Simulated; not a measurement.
# CH3OS at 6 levels of theory: results, times and hardware

CH3OS (SMILES [CH2+]SO) has 6 atoms, and is taken here with a charge of +1 and with spin multiplicity 1. A run at the CCSD(T)/def2-TZVPP level (146 basis functions) finished in 10 s, on 2 threads of an AMD EPYC 7B13 (Zen 3). Every run below took under a minute.

Neighbour distances: S–O 1.58 Å, C–S 1.58 Å, O–H 0.97 Å, C–H 1.09 Å. Single points, computed with an electronic-structure code. Settings: def2-TZVPP (146 functions). Hardware for each run: 2 threads of an AMD EPYC 7B13 (Zen 3).

| Method | Energy (hartree) | Correlation energy (hartree) | HOMO–LUMO gap (eV) | Wall time | Notes |
| --- | --- | --- | --- | --- | --- |
| PBE-D4 | −512.75905 | – | – | 0.95 s |  |
| r²SCAN-D4 | −512.96609 | – | – | 1.6 s |  |
| B3LYP-D4 | −513.07544 | – | – | 1.2 s |  |
| PBE0-D4 | −512.78636 | – | 6.20 | 1.2 s |  |
| ωB97M-V | −512.98786 | – | – | 3.3 s |  |
| CCSD(T) | −512.36475 | −0.61483 | – | 10 s | 7 frozen orbitals |

With matching settings and hardware, ωB97M-V took about 2.0 times as long as r²SCAN-D4, and CCSD(T) about 6.1 times.

The CCSD(T) run was launched with `dft run in.yaml --threads 2 --pin off --events-out ev --progress --plain --max-ram 4352MiB`.

Each time is the wall time of a single run on a host shared with other jobs, which makes it rough. The times of the program are those of a development build of December 2026. Unless noted, its times include a search for a lower state from other starts. The results hold for the settings shown, and need not be converged.
